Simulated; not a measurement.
# C3H6BN3: results and run times by method

C3H6BN3 (SMILES Bc1nccn1N) has 13 atoms, and is taken here as neutral and with spin multiplicity 1. A run at the CCSD(T)/def2-SVP level (128 basis functions) took 26 s, on 2 threads of an Intel Xeon Platinum 8259CL (Cascade Lake).

Neighbour distances include: N–N 1.40 Å, C–N 1.35 to 1.41 Å, C–C 1.40 Å, B–C 1.52 Å. Single points, run with an electronic-structure code. Each run used 2 threads of an Intel Xeon Platinum 8259CL (Cascade Lake).

| Method | Basis | Energy (hartree) | Correlation energy (hartree) | Wall time | Notes |
| --- | --- | --- | --- | --- | --- |
| MP2 | def2-TZVPP (301 functions) | −306.36903 | −1.19241 | 15 s | 7 frozen orbitals |
| CCSD(T) | def2-SVP (128 functions) | −305.88973 | −1.05505 | 26 s | 7 frozen orbitals |

No cost ratio is given, since the runs differ in settings.

Another geometry was used too. Neighbour distances include: N–N 1.39 Å, C–N 1.33 to 1.38 Å, C–C 1.38 Å, B–C 1.52 Å. Single point, computed with an electronic-structure code. Settings: def2-SVP (128 functions); no search from other starts. r²SCAN-D4 took 2.7 s on 2 threads of an Intel Xeon Platinum 8259CL (Cascade Lake). Result: energy −306.57507 hartree, HOMO–LUMO gap 3.49 eV.

The CCSD(T)/def2-SVP run was launched with `dft run input.yaml --threads 2 --pin off --max-ram 5220MiB --events-out events.jsonl --progress --plain --runs-dir runs`.

Times are wall-clock times, each measured once on a shared host, where other jobs can slow it. The program was a development build of December 2026, and later builds may differ in speed. Unless noted, its times include a search for a lower state from other starts. Results belong to these settings; their convergence is not shown here.
